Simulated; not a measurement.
# What PBE and CCSDTQ cost for CNS

CNS has 3 atoms, and is taken here as neutral and with spin multiplicity 4, which need not be its ground state. A run at the CCSDTQ/STO-3G level (19 basis functions) took 68 s, on 1 thread of an Arm Neoverse V1. Every run below took under five minutes.

Neighbour distances: C–S 1.62 Å, C–N 1.17 Å. Single points, run with an electronic-structure code. Each one ran with 1 thread of an Arm Neoverse V1.

| Method | Basis | Energy (hartree) | Correlation energy (hartree) | Wall time | Notes |
| --- | --- | --- | --- | --- | --- |
| BLYP | cc-pVDZ (46 functions) | −490.77341 | – | 6.5 s | unrestricted |
| PBE | cc-pVDZ (46 functions) | −490.51275 | – | 7.0 s | unrestricted |
| r²SCAN | cc-pVDZ (46 functions) | −490.71207 | – | 7.5 s | unrestricted |
| HF | cc-pVDZ (46 functions) | −489.62855 | – | 1.6 s | unrestricted |
| B3LYP | cc-pVDZ (46 functions) | −490.80381 | – | 1.7 s | unrestricted |
| PBE0 | cc-pVDZ (46 functions) | −490.54029 | – | 1.8 s | unrestricted |
| ωB97M-V | cc-pVDZ (46 functions) | −490.73167 | – | 9.0 s | unrestricted |
| PBE-QIDH | cc-pVDZ (46 functions) | −490.38925 | – | 4.1 s | 7 frozen orbitals; unrestricted |
| MP2 | cc-pVDZ (46 functions) | −489.95498 | −0.34840 | 6.5 s | 7 frozen orbitals; restricted open-shell; also forces |
| RPA@PBE | cc-pVDZ (46 functions) | −490.17543 | −0.58776 | 8.5 s | 7 frozen orbitals; unrestricted |
| SC-NEVPT2(7,5) | STO-3G (19 functions) | −484.16324 | – | 0.18 s | frozen core; restricted open-shell; no search from other starts; density fitting |
| CCSD(T) | cc-pVDZ (46 functions) | −490.01398 | −0.38543 | 12 s | 7 frozen orbitals; unrestricted |
| CCSDT(Q) | cc-pVDZ (46 functions) | −490.01864 | −0.39009 | 66 s | 7 frozen orbitals; unrestricted |
| CCSDTQ | STO-3G (19 functions) | −484.19864 | −0.13068 | 68 s | 7 frozen orbitals; unrestricted |

No ratio to PBE/cc-pVDZ is drawn for the higher levels, because of different settings or searches for a lower state. CCSDT(Q)/cc-pVDZ lies 4.66 millihartree below CCSD(T)/cc-pVDZ. The T1 diagnostic reaches 0.058, so coupled cluster is less dependable here than usual.

The CCSDTQ/STO-3G run was launched with `dft run in.yaml --threads 1 --pin off --events-out ev --progress --plain --max-ram 2393MiB`.

Each time is the wall time of a single run on a host shared with other jobs, which makes it rough. The program was a development build of December 2026, and later builds may differ in speed. Unless noted, its times include a search for a lower state from other starts. The results hold for the settings shown, and need not be converged.
